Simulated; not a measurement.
# Cd2SF2: results and run times by method

Cd2SF2 has 5 atoms, and is taken here with a charge of +1 and with spin multiplicity 2. A run at the CCSD(T)/def2-SVP level (108 basis functions) finished in 1.8 min, on 4 threads of an Arm Neoverse V1, building on an earlier run. Every run below took under five minutes.

Neighbour distances: Cd–Cd 3.47 Å, Cd–S 2.32 Å, Cd–F 1.93 Å. Single points, computed with an electronic-structure code. Settings: unrestricted; no search from other starts; core potential; started from an earlier run. Each run used 4 threads of an Arm Neoverse V1.

| Method | Basis | Energy (hartree) | Correlation energy (hartree) | Wall time | Notes |
| --- | --- | --- | --- | --- | --- |
| PBE-D4 | def2-TZVP (179 functions) | −932.91951 | – | 3.4 s |  |
| r²SCAN-D4 | def2-TZVP (179 functions) | −933.26771 | – | 9.5 s |  |
| PBE0-D4 | def2-TZVP (179 functions) | −932.91316 | – | 5.5 s |  |
| CCSD(T) | def2-SVP (108 functions) | −930.76777 | −1.21783 | 1.8 min | 7 frozen orbitals |

No ratio to PBE-D4/def2-TZVP is drawn for r²SCAN-D4/def2-TZVP, PBE0-D4/def2-TZVP or CCSD(T)/def2-SVP, because of different settings or a start from an earlier run.

The CCSD(T)/def2-SVP run was launched with `dft run in.yaml --threads 4 --pin off --events-out ev --progress --plain --max-ram 3916MiB`.

Times are wall-clock times, each measured once on a shared host, where other jobs can slow it. The times of the program are those of a development build of December 2026. The results hold for the settings shown, and need not be converged.
